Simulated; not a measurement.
# ThIrSi: results and run times by method

The system is a crystal of composition ThIrSi. A relaxation at fixed volume at the r²SCAN level (6 atoms, 8×8×8 k mesh) took 29 s, on 8 threads of an Arm Neoverse V1.

Starting cell: 6 atoms, space group I4_1md, edges of 7.785 Å, angles of 148.8°, 148.8° and 44.7°, 21.06 Å³ per atom. Relaxations at fixed volume, computed with an electronic-structure code. Settings: an 8×8×8 k mesh; no spin polarisation. Each one ran with 8 threads of an Arm Neoverse V1.

| Method | Basis | Gap (eV) | Wall time |
| --- | --- | --- | --- |
| LDA | PAW, 420 eV | none | 19 s |
| r²SCAN | PAW, 500 eV | none | 29 s |

No cost ratio is given, since the runs differ in settings.

The r²SCAN run was launched with `dft run input.yaml --threads 8 --pin off --max-ram 12288MiB --backend cpu --events-out ev --progress --plain --runs-dir out`.

Times are wall-clock times, each measured once on a host shared with other jobs, which makes it rough. The program was a development build of December 2026, and later builds may differ in speed. Results belong to these settings; their convergence is not shown here.
